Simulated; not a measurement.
# How long does PBE0 take for C2H6F3GaO?

C2H6F3GaO has 13 atoms, and is taken here with a charge of −1 and with spin multiplicity 2. A run at the PBE0-D4/def2-TZVPD level (342 basis functions) took 31 s, on 4 threads of an Arm Neoverse V2. Every run below took under a minute.

Neighbour distances: Ga–F 1.77 Å, Ga–O 2.04 Å, C–O 1.44 Å, C–H 1.11 Å. Single points, run with an electronic-structure code. Settings: def2-TZVPD (342 functions); unrestricted; no search from other starts. Each one ran with 4 threads of an Arm Neoverse V2.

| Method | Energy (hartree) | Wall time | Notes |
| --- | --- | --- | --- |
| PBE-D4 | −2379.00805 | 13 s | started from an earlier run |
| revPBE-D4 | −2379.49269 | 13 s | started from an earlier run |
| PBE0-D4 | −2379.04572 | 31 s |  |

No ratio to PBE-D4 is drawn for PBE0-D4, since the runs differ in settings. The highest filled level lies above zero in at least one run, where the extra charge is then held only by the finite basis.

The PBE0-D4 run was launched with `dft run in.yaml --threads 4 --pin off --events-out ev --progress --plain --max-ram 4787MiB`.

Each time is the wall time of a single run on a shared host, where other jobs can slow it. The times of the program are those of a development build of December 2026. Results belong to these settings; their convergence is not shown here.
